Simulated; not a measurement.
# Timings for C2H6SSi: wPBEh and MP2

C2H6SSi has 10 atoms, and is taken here with a charge of +1 and with spin multiplicity 2. A run at the MP2/STO-3G level (34 basis functions) took 0.70 s, on 2 threads of an Intel Xeon at 2.6 GHz. Every run below took under ten seconds.

Neighbour distances include: Si–S 2.12 Å, Si–C 1.84 Å, C–C 1.55 Å, S–H 1.34 Å. Single point, run with an electronic-structure code. Settings: STO-3G (34 functions); unrestricted. MP2 (12 frozen orbitals) took 0.70 s on 2 threads of an Intel Xeon at 2.6 GHz. Result: energy −757.00589 hartree, correlation energy −0.16978 hartree.

Another geometry was used too. Neighbour distances include: Si–S 2.00 Å, Si–C 1.70 to 1.78 Å, C–C 1.49 Å, S–H 1.49 Å. The geometry need not be a minimum. Single point, computed with an electronic-structure code. Settings: cc-pVTZ (212 functions); restricted open-shell; no search from other starts; density fitting. wPBEh took 8.5 s on 2 threads of an Intel Xeon at 2.6 GHz. Result: energy −766.84259 hartree.

The MP2/STO-3G run was launched with `dft run in.yaml --threads 2 --pin off --events-out ev --progress --plain --max-ram 4352MiB`.

Times are wall-clock times, each measured once on a host shared with other jobs, which makes it rough. The program was a development build of December 2026, and later builds may differ in speed. Unless noted, its times include a search for a lower state from other starts. The results hold for the settings shown, and need not be converged.
